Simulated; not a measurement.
# C4H6Cl2GeO4: results and run times by method

C4H6Cl2GeO4 has 17 atoms, and is taken here as neutral and with spin multiplicity 3, which need not be its ground state. A run at the PBE0-D4/def2-TZVP level (406 basis functions) needed 60 s, on 4 threads of an Arm Neoverse V1. Every run below took under five minutes.

Neighbour distances include: Ge–Cl 2.14 Å, Ge–O 1.83 Å, C–O 1.22 to 1.36 Å, C–C 1.51 Å. Single points, run with an electronic-structure code. Settings: def2-TZVP (406 functions); unrestricted; no search from other starts. Each one ran with 4 threads of an Arm Neoverse V1.
- PBE-D4 (started from an earlier run): 31 s; energy −3453.39844 hartree
- r²SCAN-D4 (started from an earlier run): 45 s; energy −3454.27146 hartree
- PBE0-D4: 60 s; energy −3453.49090 hartree

No ratio to PBE-D4 is drawn for r²SCAN-D4 or PBE0-D4, because of different settings or a start from an earlier run.

The PBE0-D4 run was launched with `dft run in.yaml --threads 4 --pin off --events-out ev --progress --plain --max-ram 6963MiB`.

Times are wall-clock times, each measured once on a host shared with other jobs, which makes it rough. The times of the program are those of a development build of December 2026. The results hold for the settings shown, and need not be converged.
